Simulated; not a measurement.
# How long does r²SCAN take for C3H8GaNSi?

C3H8GaNSi has 14 atoms, and is taken here as neutral and with spin multiplicity 1. A run at the r²SCAN-D4/def2-SVP level (146 basis functions) needed 11 s, on 2 threads of an AMD EPYC (Zen 3).

Neighbour distances include: Ga–C 2.02 to 2.23 Å, Si–C 1.90 Å, C–N 1.16 Å, C–C 1.41 Å. Single points, computed with an electronic-structure code. Each one ran with 2 threads of an AMD EPYC (Zen 3).
- r²SCAN-D4 (def2-SVP, 146 functions; no search from other starts): 11 s; energy −2387.59330 hartree, HOMO–LUMO gap 5.76 eV
- HF (STO-3G, 55 functions): 2.4 s; energy −2357.05231 hartree

No ratio is drawn from the two times, since the runs differ in settings.

The r²SCAN-D4/def2-SVP run was launched with `dft run input.yaml --threads 2 --pin off --max-ram 5220MiB --events-out events.jsonl --progress --plain --runs-dir runs`.

Times are wall-clock times, each measured once on a shared host, where other jobs can slow it. The times of the program are those of a development build of December 2026. Unless noted, its times include a search for a lower state from other starts. Results belong to these settings; their convergence is not shown here.
